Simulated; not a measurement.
# C4H12OSi: results and run times by method

C4H12OSi (SMILES COC(C)C[SiH3]) has 18 atoms, and is taken here as neutral and with spin multiplicity 1. A run at the CCSD(T)/def2-SVP level (148 basis functions) needed 2.0 min, on 2 threads of an AMD EPYC (Zen 3). Every run below took under five minutes.

Neighbour distances include: Si–C 1.89 Å, C–O 1.39 to 1.41 Å, C–C 1.52 Å, Si–H 1.49 to 1.50 Å. Single points, run with an electronic-structure code. Each run used 2 threads of an AMD EPYC (Zen 3).
- MP2 (def2-TZVPP, 365 functions; 10 frozen orbitals): 48 s; energy −523.41063 hartree, correlation energy −1.07137 hartree
- CCSD(T) (def2-SVP, 148 functions; 10 frozen orbitals): 2.0 min; energy −522.94896 hartree, correlation energy −0.97323 hartree

No ratio is drawn from the two times, since the runs differ in settings.

Another geometry was used too. Neighbour distances include: Si–C 1.90 Å, C–O 1.40 to 1.42 Å, C–C 1.52 to 1.53 Å, Si–H 1.46 to 1.47 Å. Single point, run with an electronic-structure code. Settings: def2-SVP (148 functions); no search from other starts. r²SCAN-D4 took 9.3 s on 2 threads of an AMD EPYC (Zen 3). Result: energy −523.91303 hartree, HOMO–LUMO gap 7.39 eV.

The CCSD(T)/def2-SVP run was launched with `dft run input.yaml --threads 2 --pin off --max-ram 5220MiB --events-out events.jsonl --progress --plain --runs-dir runs`.

Times are wall-clock times, each measured once on a shared host, where other jobs can slow it. The program was a development build of December 2026, and later builds may differ in speed. Unless noted, its times include a search for a lower state from other starts. The results hold for the settings shown, and need not be converged.
